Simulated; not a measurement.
# The cost of calculations on C2H4Cl

C2H4Cl (SMILES [CH2+]CCl) has 7 atoms, and is taken here with a charge of +1 and with spin multiplicity 1. A geometry optimisation at the PBE0-D4/def2-TZVP level (123 basis functions) took 41 s, on 2 threads of an Arm Neoverse V2.

Neighbour distances at the start: C–Cl 1.77 Å, C–C 1.40 Å, C–H 1.08 to 1.12 Å. Geometry optimisation, run with an electronic-structure code. Settings: def2-TZVP (123 functions). PBE0-D4 took 41 s on 2 threads of an Arm Neoverse V2. Result: energy −538.27162 hartree.

Neighbour distances at the start: C–Cl 1.62 Å, C–C 1.43 Å, C–H 1.06 to 1.11 Å. Geometry optimisation, computed with an electronic-structure code. Settings: def2-SVP (66 functions). PBE-D4 took 13 s on 2 threads of an Arm Neoverse V2. Result: energy −537.98031 hartree.

The PBE0-D4/def2-TZVP run was launched with `dft run in.yaml --threads 2 --pin off --events-out ev --progress --plain --max-ram 4352MiB`.

Each time is the wall time of a single run on a host shared with other jobs, which makes it rough. The times of the program are those of a development build of December 2026. Unless noted, its times include a search for a lower state from other starts. The results hold for the settings shown, and need not be converged.
